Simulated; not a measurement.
# Timings for C4H12Pb: PBE, PBE0 and more

C4H12Pb has 17 atoms, and is taken here as neutral and with spin multiplicity 3, which need not be its ground state. A run at the PBE0-D4/def2-TZVP level (246 basis functions) finished in 24 s, on 4 threads of an Intel Xeon at 2.7 GHz.

Neighbour distances: Pb–C 2.27 Å, C–H 1.10 Å. Single points, computed with an electronic-structure code. Settings: def2-TZVP (246 functions); unrestricted; no search from other starts; core potential. Hardware for each run: 4 threads of an Intel Xeon at 2.7 GHz.

| Method | Energy (hartree) | Wall time | Notes |
| --- | --- | --- | --- |
| PBE-D4 | −352.15972 | 8.0 s | started from an earlier run |
| r²SCAN-D4 | −352.33667 | 22 s | started from an earlier run |
| PBE0-D4 | −352.14510 | 24 s |  |

No ratio to PBE-D4 is drawn for r²SCAN-D4 or PBE0-D4, because of different settings or a start from an earlier run.

The PBE0-D4 run was launched with `dft run in.yaml --threads 4 --pin off --events-out ev --progress --plain --max-ram 4787MiB`.

Each time is the wall time of a single run on a shared host, where other jobs can slow it. The program was a development build of December 2026, and later builds may differ in speed. The results hold for the settings shown, and need not be converged.
